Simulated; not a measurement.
# CH11BN2: results and run times by method

CH11BN2 has 15 atoms, and is taken here as neutral and with spin multiplicity 1. A run at the CCSD(T)/def2-TZVPP level (278 basis functions) needed 59 s, on 8 threads of an Intel Xeon Platinum 8488C (Sapphire Rapids). Every run below took under a minute.

Neighbour distances include: B–N 1.53 Å, B–C 1.85 Å, N–H 1.01 to 1.04 Å, C–H 1.09 to 1.10 Å. No bond of normal length joins CH7BN, NH3 and H, which come within 1.37 Å. The geometry comes from a search for a transition state. Single points, run with an electronic-structure code. Each one ran with 8 threads of an Intel Xeon Platinum 8488C (Sapphire Rapids).

| Method | Basis | Energy (hartree) | Correlation energy (hartree) | HOMO–LUMO gap (eV) | Wall time | Notes |
| --- | --- | --- | --- | --- | --- | --- |
| LDA | def2-TZVPP (278 functions) | −177.48439 | – | – | 0.90 s |  |
| PBE-D4 | def2-TZVPP (278 functions) | −178.87109 | – | – | 1.2 s |  |
| B97M-V | def2-TZVPP (278 functions) | −179.09507 | – | – | 3.9 s |  |
| r²SCAN-D4 | def2-TZVPP (278 functions) | −179.00140 | – | – | 1.8 s |  |
| HF | STO-3G (31 functions) | −175.52930 | – | – | 0.10 s |  |
| B3LYP-D4 | def2-TZVPP (278 functions) | −179.13898 | – | – | 1.6 s |  |
| PBE0-D4 | def2-TZVPP (278 functions) | −178.89426 | – | 6.97 | 1.6 s |  |
| ωB97M-V | def2-TZVPP (278 functions) | −178.99567 | – | – | 3.8 s |  |
| PBE-QIDH | def2-TZVPP (278 functions) | −178.86380 | – | – | 2.9 s | 4 frozen orbitals |
| MP2 | def2-QZVPP (558 functions) | −178.71207 | −0.85971 | – | 12 s | 4 frozen orbitals |
| RPA@PBE | def2-TZVPP (278 functions) | −179.15566 | −1.35463 | – | 2.9 s | 4 frozen orbitals |
| CCSD(T) | def2-TZVPP (278 functions) | −178.72919 | −0.88593 | – | 59 s | 4 frozen orbitals |

At the same numerical settings on the same kind of machine, PBE-QIDH/def2-TZVPP took about 2.3 times as long as PBE-D4/def2-TZVPP, RPA@PBE/def2-TZVPP about 2.3 times and CCSD(T)/def2-TZVPP about 47 times. No ratio to PBE-D4/def2-TZVPP is drawn for MP2/def2-QZVPP, since the runs differ in settings.

The CCSD(T)/def2-TZVPP run was launched with `dft run in.yaml --threads 8 --pin off --events-out ev --progress --plain --max-ram 19148MiB`.

Times are wall-clock times, each measured once on a shared host, where other jobs can slow it. The times of the program are those of a development build of December 2026. Unless noted, its times include a search for a lower state from other starts. Results belong to these settings; their convergence is not shown here.
